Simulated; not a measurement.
# The cost of calculations on Al6

Al6 has 6 atoms, and is taken here as neutral and with spin multiplicity 1. A run at the CCSD(T)/def2-TZVPP level (252 basis functions) needed 64 s, on 4 threads of an Arm Neoverse V2, building on an earlier run. Every run below took under five minutes.

Neighbour distances: Al–Al 2.52 to 3.02 Å. Single points, computed with an electronic-structure code. Settings: no search from other starts; started from an earlier run. Each one ran with 4 threads of an Arm Neoverse V2.

| Method | Basis | Energy (hartree) | Correlation energy (hartree) | HOMO–LUMO gap (eV) | Dipole (D) | Wall time | Notes |
| --- | --- | --- | --- | --- | --- | --- | --- |
| BLYP-D4 | def2-TZVP (222 functions) | −1454.61451 | – | 0.74 | – | 2.8 s |  |
| PBE-D4 | def2-TZVP (222 functions) | −1453.79843 | – | 0.75 | 0.35 | 3.5 s | also forces |
| B97M-V | def2-TZVP (222 functions) | −1454.21973 | – | 0.88 | – | 11 s |  |
| r²SCAN-D4 | def2-TZVP (222 functions) | −1454.40819 | – | 0.85 | – | 7.0 s |  |
| PBE0-D4 | def2-TZVP (222 functions) | −1453.90130 | – | 1.84 | – | 7.0 s |  |
| CCSD(T) | def2-TZVPP (252 functions) | −1451.93932 | −0.53745 | – | – | 64 s | 30 frozen orbitals |

No ratio to PBE-D4/def2-TZVP is drawn for the higher levels, since the runs differ in settings.

The CCSD(T)/def2-TZVPP run was launched with `dft run in.yaml --threads 4 --pin off --events-out ev --progress --plain --max-ram 4787MiB`.

Each time is the wall time of a single run on a shared host, where other jobs can slow it. The times of the program are those of a development build of December 2026. The results hold for the settings shown, and need not be converged.
